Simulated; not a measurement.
How long does CCSDT(Q) take for AlSiP?

AlSiP has 3 atoms, and is taken here as neutral and with spin multiplicity 1. A run at the CCSDT(Q)/cc-pVDZ level (54 basis functions) took 57 s, on 1 thread of an Intel Xeon at 2.5 GHz.

Neighbour distances: Si–P 1.98 Å, Al–Si 2.59 Å. Single points, computed with an electronic-structure code. Settings: cc-pVDZ (54 functions). Each run used 1 thread of an Intel Xeon at 2.5 GHz.

Method    Energy (hartree)  Correlation energy (hartree)  Wall time  Notes
PBE       −872.77909        –                             27 s       unrestricted
B97M-V    −872.99760        –                             26 s       unrestricted
r²SCAN    −873.12644        –                             23 s       unrestricted
HF        −871.53471        –                             29 s       unrestricted
B3LYP     −873.26630        –                             12 s       unrestricted
PBE0      −872.84608        –                             19 s       unrestricted
ωB97M-V   −873.16165        –                             37 s       unrestricted
B2PLYP    −872.83969        –                             45 s       15 frozen orbitals; unrestricted
MP2       −871.73893        −0.20421                      41 s       15 frozen orbitals; unrestricted
RPA@PBE   −871.93535        −0.44292                      49 s       15 frozen orbitals; unrestricted
CCSD(T)   −871.81815        −0.29845                      23 s       15 frozen orbitals
CCSDT(Q)  −871.82165        −0.30194                      57 s       15 frozen orbitals

No ratio to PBE is drawn for the higher levels, because of different settings or searches for a lower state. ⟨S²⟩ of the unrestricted determinant reaches 1.00, against 0.00 for a pure spin state. CCSDT(Q) lies 3.50 millihartree below CCSD(T). A busy host probably lengthened these runs.

Another geometry was used too. Neighbour distances: Si–P 2.02 Å, Al–Si 2.60 Å. The geometry need not be a minimum. Single points, computed with an electronic-structure code. Settings: cc-pVDZ (54 functions). Each run used 1 thread of an Intel Xeon at 2.5 GHz.

Method          Energy (hartree)  Wall time  Notes
PBE             −872.78017        28 s       unrestricted
SC-NEVPT2(2,6)  −871.76898        52 s       frozen core

No cost ratio is given, since the runs differ in settings. A busy host probably lengthened the run of PBE.

The CCSDT(Q) run was launched with:
    dft run in.yaml --threads 1 --pin off --events-out ev --progress --plain --max-ram 2393MiB

Times are wall-clock times, each measured once on a host shared with other jobs, which makes it rough. The program was a development build of December 2026, and later builds may differ in speed. Unless noted, its times include a search for a lower state from other starts. Results belong to these settings; their convergence is not shown here.
